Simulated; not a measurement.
How long does CCSD(T) take for BSiH5S2?

BSiH5S2 has 9 atoms, and is taken here as neutral and with spin multiplicity 1. A run at the CCSD(T)/def2-TZVPP level (227 basis functions) finished in 2.8 min, on 2 threads of an Arm Neoverse N1. Every run below took under five minutes.

Neighbour distances include: S–S 2.05 Å, B–S 1.90 to 1.98 Å, B–Si 2.01 Å, S–H 1.35 Å. Single points, computed with an electronic-structure code. Each run used 2 threads of an Arm Neoverse N1.

Method      Basis                       Energy (hartree)  Correlation energy (hartree)  HOMO–LUMO gap (eV)  Dipole (D)  Wall time  Notes
LDA         def2-TZVPP (227 functions)  −1109.55714       –                             2.98                –           3.7 s
BLYP-D4     def2-TZVPP (227 functions)  −1113.75973       –                             3.08                –           6.0 s
B97M-V      def2-TZVPP (227 functions)  −1113.50937       –                             3.66                –           23 s
r²SCAN-D4   def2-TZVPP (227 functions)  −1113.67619       –                             3.49                2.72        13 s       also forces
HSE06-D4    def2-TZVPP (227 functions)  −1113.32052       –                             4.47                –           9.0 s
PBE0-D4     def2-TZVPP (227 functions)  −1113.34461       –                             5.25                –           8.5 s
r²SCANh-D4  def2-TZVPP (227 functions)  −1113.67047       –                             4.29                –           15 s
B2PLYP      def2-TZVPP (227 functions)  −1113.36385       –                             –                   –           15 s       16 frozen orbitals
MP2         def2-QZVPP (417 functions)  −1112.29676       −0.64667                      –                   –           48 s       16 frozen orbitals
RPA@PBE     def2-TZVPP (227 functions)  −1112.62831       −1.06636                      –                   –           12 s       16 frozen orbitals
CCSD(T)     def2-TZVPP (227 functions)  −1112.30564       −0.68804                      –                   –           2.8 min    16 frozen orbitals

With matching settings and hardware, B2PLYP/def2-TZVPP took about 3.9 times as long as LDA/def2-TZVPP, RPA@PBE/def2-TZVPP about 3.1 times and CCSD(T)/def2-TZVPP about 46 times. No ratio to LDA/def2-TZVPP is drawn for r²SCAN-D4/def2-TZVPP or MP2/def2-QZVPP, since the runs differ in settings.

The CCSD(T)/def2-TZVPP run was launched with:
    dft run in.yaml --threads 2 --pin off --events-out ev --progress --plain --max-ram 4352MiB

Each time is the wall time of a single run on a host shared with other jobs, which makes it rough. The times of the program are those of a development build of December 2026. Unless noted, its times include a search for a lower state from other starts. The results hold for the settings shown, and need not be converged.
